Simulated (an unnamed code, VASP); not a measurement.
# What PBE and r²SCAN cost for K2CO3

The system is a crystal of composition K2CO3. A relaxation of cell and atoms at the r²SCAN+rVV10 level (12 atoms, 6×6×4 k mesh) needed 4.4 h in VASP, with 1 MPI rank on an Intel Xeon.

Starting cell: 12 atoms, space group P6_3/mmc, edges of 5.690, 5.690 and 6.971 Å, angles of 90°, 90° and 120°, 16.29 Å³ per atom. Relaxation of cell and atoms, run with VASP 6.6.1. Settings: plane waves to 660 eV with PAW (C, K_sv, O); a 6×6×4 k mesh; no spin polarisation. r²SCAN+rVV10 took 4.4 h with 1 MPI rank on an Intel Xeon. Result: relaxed volume 15.78 Å³/atom, gap 4.16 eV.

The time of r²SCAN+rVV10 includes a first relaxation with PBE, which took 26 min.

Starting cell: 12 atoms, space group P6_3/mmc, edges of 5.742, 5.742 and 6.816 Å, angles of 90°, 90° and 120°, 16.22 Å³ per atom. Relaxation of cell and atoms, computed with the unnamed code. Settings: plane waves to 420 eV with PAW; a 6×6×4 k mesh; no spin polarisation. PBE result: relaxed volume 17.21 Å³/atom, gap 3.30 eV.

Each step of the r²SCAN+rVV10 run was launched with `mpirun -np 1 vasp_std > vasp.out`.

Times are wall-clock times, each measured once on a host shared with other jobs, which makes it rough. The unnamed code was a development build of December 2026. Gaps are read on the k mesh, which can miss the band edges. The results hold for the settings shown, and need not be converged.
